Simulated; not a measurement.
# What HF and r²SCAN cost for GaAlBSiH6

GaAlBSiH6 has 10 atoms, and is taken here with a charge of +1 and with spin multiplicity 1. A run at the r²SCAN-D4/def2-SVP level (112 basis functions) needed 2.4 s, on 2 threads of an Intel Xeon Platinum 8259CL (Cascade Lake).

Neighbour distances include: Al–Si 2.38 Å, Al–B 2.11 Å, Si–H 1.58 Å, Al–H 1.90 Å. No bond of normal length joins AlBSiH5, Ga and H, which come within 1.97 Å. Single points, run with an electronic-structure code. Each run used 2 threads of an Intel Xeon Platinum 8259CL (Cascade Lake).

| Method | Basis | Energy (hartree) | HOMO–LUMO gap (eV) | Wall time | Notes |
| --- | --- | --- | --- | --- | --- |
| r²SCAN-D4 | def2-SVP (112 functions) | −2484.39323 | 2.64 | 2.4 s | no search from other starts |
| HF | STO-3G (47 functions) | −2452.96822 | – | 2.4 s |  |

No ratio is drawn from the two times, since the runs differ in settings.

The r²SCAN-D4/def2-SVP run was launched with `dft run input.yaml --threads 2 --pin off --max-ram 4350MiB --events-out events.jsonl --progress --plain --runs-dir runs`.

Times are wall-clock times, each measured once on a host shared with other jobs, which makes it rough. The program was a development build of December 2026, and later builds may differ in speed. Unless noted, its times include a search for a lower state from other starts. The results hold for the settings shown, and need not be converged.
